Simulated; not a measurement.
# What PBE and CCSDT(Q) cost for AlSiO

AlSiO has 3 atoms, and is taken here as neutral and with spin multiplicity 6, which need not be its ground state. A run at the CCSDT(Q)/cc-pVTZ level (98 basis functions) finished in 27 s, on one NVIDIA H100 GPU and 2 threads of an AMD EPYC 7R13 (Zen 3). Every run below took under a minute.

Neighbour distances: Si–O 1.63 Å, Al–O 1.70 Å. Single points, run with an electronic-structure code. Settings: cc-pVTZ (98 functions); unrestricted.

| Method | Energy (hartree) | Correlation energy (hartree) | Wall time | Hardware | Notes |
| --- | --- | --- | --- | --- | --- |
| LDA | −604.21365 | – | 15 s | 1 × NVIDIA H100 + 2 threads, AMD EPYC 7R13 (Zen 3) |  |
| PBE | −606.59839 | – | 2.7 s | 1 × NVIDIA H100 + 2 threads, AMD EPYC 7R13 (Zen 3) |  |
| r²SCAN | −606.88868 | – | 2.8 s | 1 × NVIDIA H100 + 2 threads, AMD EPYC 7R13 (Zen 3) |  |
| HF | −605.62928 | – | 5.5 s | 1 thread, AMD EPYC 7R13 (Zen 3) |  |
| B3LYP | −606.98894 | – | 3.5 s | 1 × NVIDIA H100 + 2 threads, AMD EPYC 7R13 (Zen 3) |  |
| PBE0 | −606.64894 | – | 1.7 s | 1 × NVIDIA H100 + 2 threads, AMD EPYC 7R13 (Zen 3) |  |
| ωB97M-V | −606.88575 | – | 5.0 s | 1 × NVIDIA H100 + 2 threads, AMD EPYC 7R13 (Zen 3) |  |
| B2PLYP | −606.67661 | – | 5.5 s | 1 × NVIDIA H100 + 2 threads, AMD EPYC 7R13 (Zen 3) | 11 frozen orbitals |
| RPA@PBE | −606.13257 | −0.54531 | 11 s | 1 × NVIDIA H100 + 2 threads, AMD EPYC 7R13 (Zen 3) | 11 frozen orbitals |
| CCSD(T) | −605.95508 | −0.32579 | 5.5 s | 1 × NVIDIA H100 + 2 threads, AMD EPYC 7R13 (Zen 3) | 11 frozen orbitals |
| CCSDT(Q) | −605.95630 | −0.32700 | 27 s | 1 × NVIDIA H100 + 2 threads, AMD EPYC 7R13 (Zen 3) | 11 frozen orbitals |

No ratio to PBE is drawn for the higher levels, because of searches for a lower state. CCSDT(Q) lies 1.22 millihartree below CCSD(T). A busy host probably lengthened several of these runs.

The CCSDT(Q) run was launched with `dft run in.yaml --threads 2 --pin off --events-out ev --progress --plain --max-ram 16896MiB --backend cuda --devices 0, --max-vram 18GiB`.

Each time is the wall time of a single run on a shared host, where other jobs can slow it. Other jobs may have used the GPU too. The times of the program are those of a development build of December 2026. Unless noted, its times include a search for a lower state from other starts. Results belong to these settings; their convergence is not shown here.
